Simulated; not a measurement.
MoAl31P32: results and run times by method

The system is a supercell of composition MoAl31P32 with a charge of +3 per cell. A run at the HSE06 level (64 atoms, 1×1×1 shifted k mesh) took 3.8 min, on 7 threads of an Arm Neoverse V2. Every run below took under five minutes.

Cell: 64 atoms, edges of 10.940 Å, angles of 90°, 20.46 Å³ per atom. Single point with forces, populations and analysis of states, run with an electronic-structure code. Settings: plane waves to 420 eV with PAW; a 1×1×1 shifted k mesh; no spin polarisation; symmetry off. HSE06 took 3.8 min on 7 threads of an Arm Neoverse V2. Result: gap 0.98 eV, largest force 0.145 eV/Å.

Starting cell: 64 atoms, edges of 10.940 Å, angles of 90°, 20.46 Å³ per atom. Its atoms' positions may differ from those above. Relaxation of the atoms, computed with an electronic-structure code. Further output: populations. Settings: plane waves to 420 eV with PAW; a 1×1×1 shifted k mesh; no spin polarisation; symmetry off. PBEsol took 40 s on 7 threads of an Arm Neoverse V2. Result: gap 0.53 eV.

The HSE06 run was launched with:
    dft run in.yaml --threads 7 --pin off --max-ram 13300MiB --runs-dir r --events-out ev --progress --plain

Each time is the wall time of a single run on a shared host, where other jobs can slow it. The times of the program are those of a development build of December 2026. Gaps lie between the cell's highest filled and lowest empty level on the k mesh. Results belong to these settings; their convergence is not shown here.
